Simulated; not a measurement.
# The cost of calculations on GeSiH5OF

GeSiH5OF (SMILES F[SiH2][O][GeH3]) has 9 atoms, and is taken here as neutral and with spin multiplicity 1. A run at the CCSD(T)/def2-TZVPP level (222 basis functions) needed 2.1 min, on 4 threads of an Arm Neoverse V2. Every run below took under five minutes.

Neighbour distances include: Ge–O 1.78 Å, Si–F 1.60 Å, Si–O 1.61 Å, Ge–H 1.53 to 1.54 Å. Single points, computed with an electronic-structure code. Each run used 4 threads of an Arm Neoverse V2.

| Method | Basis | Energy (hartree) | Correlation energy (hartree) | HOMO–LUMO gap (eV) | Dipole (D) | Wall time | Notes |
| --- | --- | --- | --- | --- | --- | --- | --- |
| LDA | def2-TZVPP (222 functions) | −2539.24909 | – | 6.13 | – | 1.7 s |  |
| BLYP-D4 | def2-TZVPP (222 functions) | −2544.82075 | – | 6.39 | – | 1.9 s |  |
| B97M-V | def2-TZVPP (222 functions) | −2544.26586 | – | 7.00 | – | 7.5 s |  |
| r²SCAN-D4 | def2-TZVPP (222 functions) | −2544.67130 | – | 7.06 | 1.89 | 4.2 s | also forces |
| BHLYP-D4 | def2-TZVPP (222 functions) | −2544.70545 | – | 10.98 | – | 3.0 s |  |
| HSE06-D4 | def2-TZVPP (222 functions) | −2544.20736 | – | 7.91 | – | 3.0 s |  |
| PBE0-D4 | def2-TZVPP (222 functions) | −2544.22162 | – | 8.70 | – | 2.7 s |  |
| PBE-QIDH | def2-TZVPP (222 functions) | −2543.79167 | – | – | – | 4.9 s | 16 frozen orbitals |
| MP2 | def2-QZVPP (423 functions) | −2542.99117 | −1.18401 | – | – | 18 s | 16 frozen orbitals |
| RPA@PBE | def2-TZVPP (222 functions) | −2543.05935 | −1.38741 | – | – | 4.5 s | 16 frozen orbitals |
| CCSD(T) | def2-TZVPP (222 functions) | −2542.66761 | −0.92168 | – | – | 2.1 min | 16 frozen orbitals |

On like hardware and at like settings, PBE-QIDH/def2-TZVPP took about 2.8 times as long as LDA/def2-TZVPP, RPA@PBE/def2-TZVPP about 2.6 times and CCSD(T)/def2-TZVPP about 72 times. No ratio to LDA/def2-TZVPP is drawn for r²SCAN-D4/def2-TZVPP or MP2/def2-QZVPP, since the runs differ in settings.

The CCSD(T)/def2-TZVPP run was launched with `dft run in.yaml --threads 4 --pin off --events-out ev --progress --plain --max-ram 10444MiB`.

Times are wall-clock times, each measured once on a host shared with other jobs, which makes it rough. The program was a development build of December 2026, and later builds may differ in speed. Unless noted, its times include a search for a lower state from other starts. Results belong to these settings; their convergence is not shown here.
